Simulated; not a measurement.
# How long does CCSD(T) take for C5H6BCl?

C5H6BCl (SMILES BC1=CC=C(Cl)C1) has 13 atoms, and is taken here as neutral and with spin multiplicity 1. A run at the CCSD(T)/def2-SVP level (132 basis functions) needed 29 s, on 2 threads of an Arm Neoverse V2. Every run below took under a minute.

Neighbour distances include: C–Cl 1.71 Å, C–C 1.36 to 1.51 Å, B–C 1.52 Å, C–H 1.09 to 1.10 Å. Single points, computed with an electronic-structure code. Each one ran with 2 threads of an Arm Neoverse V2.

| Method | Basis | Energy (hartree) | Correlation energy (hartree) | Wall time | Notes |
| --- | --- | --- | --- | --- | --- |
| MP2 | def2-TZVPP (312 functions) | −678.14287 | −1.08259 | 13 s | 11 frozen orbitals |
| CCSD(T) | def2-SVP (132 functions) | −677.63038 | −0.96643 | 29 s | 11 frozen orbitals |

No ratio is drawn from the two times, since the runs differ in settings.

Another geometry was used too. Neighbour distances include: C–Cl 1.71 Å, C–C 1.35 to 1.51 Å, B–C 1.52 Å, C–H 1.07 to 1.09 Å. Single point, computed with an electronic-structure code. Settings: def2-SVP (132 functions); no search from other starts. r²SCAN-D4 took 2.9 s on 2 threads of an Arm Neoverse V2. Result: energy −678.67678 hartree, HOMO–LUMO gap 3.19 eV.

The CCSD(T)/def2-SVP run was launched with `dft run input.yaml --threads 2 --pin off --max-ram 5220MiB --events-out events.jsonl --progress --plain --runs-dir runs`.

Times are wall-clock times, each measured once on a shared host, where other jobs can slow it. The times of the program are those of a development build of December 2026. Unless noted, its times include a search for a lower state from other starts. Results belong to these settings; their convergence is not shown here.
